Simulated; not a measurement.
# Timings for Ca2Te3: PBE, PBE0 and more

Ca2Te3 has 5 atoms, and is taken here with a charge of −1 and with spin multiplicity 2. A run at the PBE0-D4/def2-TZVPD level (249 basis functions) took 38 s, on 4 threads of an AMD EPYC 7B13 (Zen 3). Every run below took under five minutes.

Neighbour distances: Te–Te 2.85 Å, Ca–Te 2.88 to 3.07 Å, Ca–Ca 3.39 Å. Single points, computed with an electronic-structure code. Settings: def2-TZVPD (249 functions); unrestricted; no search from other starts; core potential. Each one ran with 4 threads of an AMD EPYC 7B13 (Zen 3).
- PBE-D4 (started from an earlier run): 22 s; energy −2159.10888 hartree
- r²SCAN-D4 (started from an earlier run): 76 s; energy −2159.80999 hartree
- PBE0-D4: 38 s; energy −2159.25124 hartree

No ratio to PBE-D4 is drawn for r²SCAN-D4 or PBE0-D4, because of different settings or a start from an earlier run. The highest filled level lies above zero in at least one run, where the extra charge is then held only by the finite basis.

The PBE0-D4 run was launched with `dft run in.yaml --threads 4 --pin off --events-out ev --progress --plain --max-ram 4787MiB`.

Each time is the wall time of a single run on a shared host, where other jobs can slow it. The program was a development build of December 2026, and later builds may differ in speed. The results hold for the settings shown, and need not be converged.
